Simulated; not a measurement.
# How long does r²SCAN take for CuPb26Se27?

The system is a supercell of composition CuPb26Se27 with a charge of −1 per cell. A run at the r²SCAN level (54 atoms, 2×2×2 k mesh) needed 2.0 min, on 4 threads of an Intel Xeon 6975P-C (Granite Rapids).

Starting cell: 54 atoms, edges of 12.985 Å, angles of 60°, 28.67 Å³ per atom. Relaxation of the atoms, computed with an electronic-structure code. Further output: populations and field gradients. Settings: plane waves to 420 eV with PAW; a 2×2×2 k mesh; no spin polarisation. PBE took 2.3 min on 4 threads of an Intel Xeon 6975P-C (Granite Rapids). Result: gap 0.39 eV.

Cell: 54 atoms, edges of 12.985 Å, angles of 60°, 28.67 Å³ per atom. Its atoms' positions may differ from those above. Single point with forces, stress, populations, fields on a grid and field gradients, run with an electronic-structure code. Settings: plane waves to 500 eV with PAW; a 2×2×2 k mesh; no spin polarisation. r²SCAN took 2.0 min on 4 threads of an Intel Xeon 6975P-C (Granite Rapids). Result: gap 0.66 eV, largest force 0.071 eV/Å.

The r²SCAN run was launched with `dft run input.yaml --threads 4 --pin off --max-ram 10240MiB --backend cpu --events-out ev --progress --plain --runs-dir out`.

Times are wall-clock times, each measured once on a shared host, where other jobs can slow it. The program was a development build of December 2026, and later builds may differ in speed. Gaps lie between the cell's highest filled and lowest empty level on the k mesh. The results hold for the settings shown, and need not be converged.
